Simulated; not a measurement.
# La2Zr2O7: results and run times by method

The system is a periodic cell of composition La2Zr2O7. A run at the PBE0 level (22 atoms, 4×4×4 k mesh) finished in 2.4 min, on 6 threads of an Intel Xeon 6975P-C (Granite Rapids). Every run below took under five minutes.

Starting cell: 22 atoms, space group Fd-3m, edges of 7.642 Å, angles of 60°, 14.34 Å³ per atom. Relaxations of cell and atoms, run with an electronic-structure code. Settings: a 4×4×4 k mesh; no spin polarisation. Hardware for each run: 8 threads of an Intel Xeon 6975P-C (Granite Rapids).
- PBE (plane waves to 420 eV with PAW (an earlier set)): 16 s; relaxed volume 14.55 Å³/atom, gap 3.99 eV
- PBEsol (plane waves to 420 eV with PAW (an earlier set)): 15 s; relaxed volume 14.07 Å³/atom, gap 3.89 eV
- r²SCAN (plane waves to 500 eV with PAW (an earlier set); also fields on a grid): 19 s; relaxed volume 14.37 Å³/atom, gap 4.56 eV

No ratio to PBE is drawn for r²SCAN, since the runs differ in settings.

Another cell: 22 atoms, space group Fd-3m, edges of 7.646 Å, angles of 60°, 14.37 Å³ per atom. Single point with forces, stress, DOS, Bader charges, populations and fields on a grid, run with an electronic-structure code. Settings: plane waves to 420 eV with PAW (an earlier set); a 4×4×4 k mesh; no spin polarisation. PBE0 took 2.4 min on 6 threads of an Intel Xeon 6975P-C (Granite Rapids). Result: gap 6.35 eV, pressure −1.5 GPa, largest force 0.074 eV/Å.

The PBE0 run was launched with `dft run input.yaml --threads 6 --pin off --max-ram 14336MiB --backend cpu --events-out ev --progress --plain --runs-dir out`.

Times are wall-clock times, each measured once on a shared host, where other jobs can slow it. The times of the program are those of a development build of December 2026. Gaps are read on the k mesh, which can miss the band edges. Results belong to these settings; their convergence is not shown here.
